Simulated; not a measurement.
# LiGeSi2H4F: results and run times by method

LiGeSi2H4F has 9 atoms, and is taken here as neutral and with spin multiplicity 1. A run at the r²SCAN-D4/def2-SVP level (111 basis functions) finished in 14 s, on 2 threads of an AMD EPYC (Zen 3).

Neighbour distances: Ge–Si 2.27 Å, Li–Ge 2.64 Å, Li–F 1.54 Å, Si–H 1.48 Å. Single points, run with an electronic-structure code. Hardware for each run: 2 threads of an AMD EPYC (Zen 3).
- r²SCAN-D4 (def2-SVP, 111 functions; no search from other starts): 14 s; energy −2765.10877 hartree
- HF (STO-3G, 50 functions): 3.3 s; energy −2730.61104 hartree

No cost ratio is given, since the runs differ in settings.

The r²SCAN-D4/def2-SVP run was launched with `dft run input.yaml --threads 2 --pin off --max-ram 4350MiB --events-out events.jsonl --progress --plain --runs-dir runs`.

Times are wall-clock times, each measured once on a shared host, where other jobs can slow it. The program was a development build of December 2026, and later builds may differ in speed. Unless noted, its times include a search for a lower state from other starts. The results hold for the settings shown, and need not be converged.
